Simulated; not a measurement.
GaAlPH5 at 2 levels of theory: results, times and hardware

GaAlPH5 has 8 atoms, and is taken here as neutral and with spin multiplicity 1. A run at the CCSD(T)/def2-TZVP level (152 basis functions) took 10 s, on 2 threads of an Intel Xeon 6975P-C (Granite Rapids). Every run below took under a minute.

Neighbour distances include: Ga–P 2.28 Å, Ga–Al 2.72 Å, Al–P 2.42 Å, Ga–H 1.56 to 1.69 Å. Single points, run with an electronic-structure code. Hardware for each run: 2 threads of an Intel Xeon 6975P-C (Granite Rapids).

Method   Basis                       Energy (hartree)  Correlation energy (hartree)  HOMO–LUMO gap (eV)  Dipole (D)  Wall time  Notes
PBE0     def2-TZVPD (185 functions)  −2511.15356       –                             4.83                2.11        4.2 s      also forces
CCSD(T)  def2-TZVP (152 functions)   −2509.34680       −0.52226                      –                   –           10 s       19 frozen orbitals

No cost ratio is given, since the runs differ in settings.

The CCSD(T)/def2-TZVP run was launched with:
    dft run input.yaml --threads 2 --pin off --max-ram 4350MiB --events-out events.jsonl --progress --plain --runs-dir runs

Each time is the wall time of a single run on a shared host, where other jobs can slow it. The program was a development build of December 2026, and later builds may differ in speed. Unless noted, its times include a search for a lower state from other starts. The results hold for the settings shown, and need not be converged.
